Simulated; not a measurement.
# C4H10Te: results and run times by method

C4H10Te (SMILES CCC(C)[TeH]) has 15 atoms, and is taken here as neutral and with spin multiplicity 1. A run at the CCSD(T)/def2-SVP level (132 basis functions) needed 74 s, on 2 threads of an Arm Neoverse N1.

Neighbour distances: C–Te 2.22 Å, C–C 1.53 Å, Te–H 1.68 Å, C–H 1.11 to 1.12 Å. Single points, computed with an electronic-structure code. Settings: core potential. Each one ran with 2 threads of an Arm Neoverse N1.

| Method | Basis | Energy (hartree) | Correlation energy (hartree) | Wall time | Notes |
| --- | --- | --- | --- | --- | --- |
| MP2 | def2-TZVPP (314 functions) | −425.52383 | −1.18561 | 24 s | 8 frozen orbitals |
| CCSD(T) | def2-SVP (132 functions) | −424.96174 | −0.80411 | 74 s | 8 frozen orbitals |

No ratio is drawn from the two times, since the runs differ in settings.

Another geometry was used too. Neighbour distances: C–Te 2.19 Å, C–C 1.51 to 1.53 Å, Te–H 1.65 Å, C–H 1.09 Å. Single point, computed with an electronic-structure code. Settings: def2-SVP (132 functions); no search from other starts; core potential. r²SCAN-D4 took 5.4 s on 2 threads of an Arm Neoverse N1. Result: energy −426.33765 hartree.

The CCSD(T)/def2-SVP run was launched with `dft run input.yaml --threads 2 --pin off --max-ram 4350MiB --events-out events.jsonl --progress --plain --runs-dir runs`.

Each time is the wall time of a single run on a shared host, where other jobs can slow it. The program was a development build of December 2026, and later builds may differ in speed. Unless noted, its times include a search for a lower state from other starts. The results hold for the settings shown, and need not be converged.
